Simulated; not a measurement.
# BaHfO3: results and run times by method

The system is a crystal of composition BaHfO3. A run at the r²SCAN level (10 atoms, 6×4×4 k mesh) needed 48 s, on 1 thread of an Intel Xeon Platinum 8259CL (Cascade Lake). Every run below took under five minutes.

Cell: 10 atoms, space group Pmmn, edges of 3.525, 5.573 and 7.433 Å, angles of 90°, 14.60 Å³ per atom. Single points with forces and stress, computed with an electronic-structure code. Settings: a 6×4×4 k mesh; no spin polarisation. Each one ran with 1 thread of an Intel Xeon Platinum 8259CL (Cascade Lake).

| Method | Basis | Gap (eV) | Pressure (GPa) | Largest force (eV/Å) | Wall time | Notes |
| --- | --- | --- | --- | --- | --- | --- |
| PBE | PAW, 420 eV | 2.99 | 0.0 | 0.009 | 3.8 min | also bands on a path, DOS, Bader charges, populations and fields on a grid |
| r²SCAN | PAW, 500 eV | 3.43 | −3.3 | 0.278 | 48 s |  |

No cost ratio is given, since the runs differ in settings.

The r²SCAN run was launched with `dft run input.yaml --threads 1 --pin off --max-ram 2560MiB --backend cpu --events-out ev --progress --plain --runs-dir out`.

Times are wall-clock times, each measured once on a host shared with other jobs, which makes it rough. The program was a development build of December 2026, and later builds may differ in speed. Gaps are read on the k mesh, which can miss the band edges. Results belong to these settings; their convergence is not shown here.
